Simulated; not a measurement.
# Timings for Al36N36F: PBE, HSE06 and more

The system is a supercell of composition Al36N36F with a charge of +1 per cell. A run at the HSE06 level (73 atoms, 1×1×1 shifted k mesh) needed 5.0 min, on 8 threads of an Arm Neoverse V2, building on an earlier run.

Cell: 73 atoms, edges of 9.389, 9.389 and 10.035 Å, angles of 90°, 90° and 120°, 10.49 Å³ per atom. Single points with forces, run with an electronic-structure code. Settings: a 1×1×1 shifted k mesh; spin-polarised; total moment held. Hardware for each run: 8 threads of an Arm Neoverse V2.
- PBE (plane waves to 420 eV with PAW (an earlier set); started from an earlier run): 12 s; gap 0.11 eV, largest force 0.028 eV/Å, net moment 2.00 μB
- r²SCAN (plane waves to 500 eV with PAW (an earlier set)): 35 s; gap 0.15 eV, largest force 0.476 eV/Å, net moment 2.00 μB
- HSE06 (plane waves to 420 eV with PAW (an earlier set); started from an earlier run; also populations, field gradients and analysis of states): 5.0 min; gap 0.51 eV, largest force 0.935 eV/Å, net moment 2.00 μB

No ratio to PBE is drawn for r²SCAN or HSE06, since the runs differ in settings. The gap is 0.40 eV wider with HSE06 than with PBE. At one k point in this cell, the results of HSE06 may be off.

The HSE06 run was launched with `dft run input.yaml --threads 8 --pin off --max-ram 19783MiB --backend cpu --events-out ev --progress --plain --runs-dir out`.

Each time is the wall time of a single run on a host shared with other jobs, which makes it rough. The times of the program are those of a development build of December 2026. With spin, its times can include a search for a lower state. Gaps lie between the cell's highest filled and lowest empty level on the k mesh. The 1×1×1 mesh is coarse, and a denser one would cost more. Results belong to these settings; their convergence is not shown here.
